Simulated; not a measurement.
# GaH4O at 4 levels of theory: results, times and hardware

GaH4O has 6 atoms, and is taken here as neutral and with spin multiplicity 2. A run at the MP2/def2-SVP level (66 basis functions) needed 0.96 s, on 1 thread of an Arm Neoverse V1. Every run below took under ten seconds.

Neighbour distances: Ga–O 1.80 Å, Ga–H 1.56 to 1.68 Å, O–H 0.97 Å. Single points, computed with an electronic-structure code. Settings: def2-SVP (66 functions); unrestricted. Each one ran with 1 thread of an Arm Neoverse V1.

| Method | Energy (hartree) | Correlation energy (hartree) | Wall time | Notes |
| --- | --- | --- | --- | --- |
| PBE | −2001.71513 | – | 1.8 s |  |
| HF | −2000.04149 | – | 1.4 s |  |
| B3LYP | −2002.14661 | – | 2.5 s |  |
| MP2 | −2000.46325 | −0.42176 | 0.96 s | 10 frozen orbitals |

No ratio to PBE is drawn for B3LYP or MP2, because of different settings or searches for a lower state.

The MP2 run was launched with `dft run run.yaml --threads 1 --pin off --max-ram 3480MiB --events-out events.jsonl --progress --plain --runs-dir runs`.

Times are wall-clock times, each measured once on a shared host, where other jobs can slow it. The times of the program are those of a development build of December 2026. Unless noted, its times include a search for a lower state from other starts. Results belong to these settings; their convergence is not shown here.
